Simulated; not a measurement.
# MoH2O2Cl3F at 4 levels of theory: results, times and hardware

MoH2O2Cl3F (SMILES [OH][Mo]([OH])([F])([Cl])([Cl])[Cl]) has 9 atoms, and is taken here as neutral and with spin multiplicity 3, which need not be its ground state. A run at the CCSD(T)/def2-SVP level (137 basis functions) finished in 7.5 min, on 2 threads of an Arm Neoverse V1.

Neighbour distances: Mo–Cl 2.27 to 2.50 Å, Mo–F 1.84 Å, Mo–O 1.80 to 2.12 Å, O–H 0.97 Å. Single points, run with an electronic-structure code. Settings: unrestricted; core potential. Each one ran with 2 threads of an Arm Neoverse V1.

| Method | Basis | Energy (hartree) | Correlation energy (hartree) | Wall time | Notes |
| --- | --- | --- | --- | --- | --- |
| MP2 | def2-TZVPP (303 functions) | −1698.43979 | −1.83105 | 3.7 min | 18 frozen orbitals |
| CCSD(T) | def2-SVP (137 functions) | −1697.19027 | −1.40983 | 7.5 min | 18 frozen orbitals |

No cost ratio is given, since the runs differ in settings.

Another geometry was used too. Neighbour distances: Mo–Cl 2.32 to 2.33 Å, Mo–F 1.85 Å, Mo–O 1.82 Å, O–H 0.97 Å. Single point, run with an electronic-structure code. Settings: def2-SVPD (200 functions); unrestricted; core potential. PBE0 took 3.8 min on 2 threads of an Arm Neoverse V1. Result: energy −1699.08102 hartree.

Another geometry was used too. Neighbour distances: Mo–Cl 2.17 to 3.05 Å, Mo–F 1.86 Å, Mo–O 1.74 Å, O–H 0.96 Å. Single point, computed with an electronic-structure code. Settings: def2-SVP (137 functions); unrestricted; no search from other starts; core potential. r²SCAN-D4 took 20 s on 2 threads of an Arm Neoverse V1. Result: energy −1699.56721 hartree.

The CCSD(T)/def2-SVP run was launched with `dft run input.yaml --threads 2 --pin off --max-ram 6090MiB --events-out events.jsonl --progress --plain --runs-dir runs`.

Each time is the wall time of a single run on a host shared with other jobs, which makes it rough. The program was a development build of December 2026, and later builds may differ in speed. Unless noted, its times include a search for a lower state from other starts. Results belong to these settings; their convergence is not shown here.
